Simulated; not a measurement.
# In7As7 at 3 levels of theory: results, times and hardware

In7As7 has 14 atoms, and is taken here with a charge of +1 and with spin multiplicity 2. A run at the PBE0-D4/def2-TZVP level (686 basis functions) finished in 30 s, on one NVIDIA H100 GPU and 2 threads of an AMD EPYC 7R13 (Zen 3). Every run below took under a minute.

Neighbour distances: In–In 3.17 to 3.47 Å, In–As 2.57 to 3.03 Å, As–As 2.47 to 2.51 Å. Single points, computed with an electronic-structure code. Settings: def2-TZVP (686 functions); unrestricted; no search from other starts; density fitting; core potential. Hardware for each run: one NVIDIA H100 GPU and 2 threads of an AMD EPYC 7R13 (Zen 3).

| Method | Energy (hartree) | Wall time | Notes |
| --- | --- | --- | --- |
| PBE-D4 | −16980.20292 | 18 s | started from an earlier run |
| HF | −16964.11423 | 21 s | started from an earlier run |
| PBE0-D4 | −16980.59578 | 30 s |  |

No ratio to PBE-D4 is drawn for PBE0-D4, since the runs differ in settings.

The PBE0-D4 run was launched with `dft run in.yaml --threads 2 --pin off --events-out ev --progress --plain --max-ram 32768MiB --backend cuda --devices 0, --max-vram 18GiB`.

Each time is the wall time of a single run on a host shared with other jobs, which makes it rough. Other jobs may have used the GPU too. The times of the program are those of a development build of December 2026. Results belong to these settings; their convergence is not shown here.
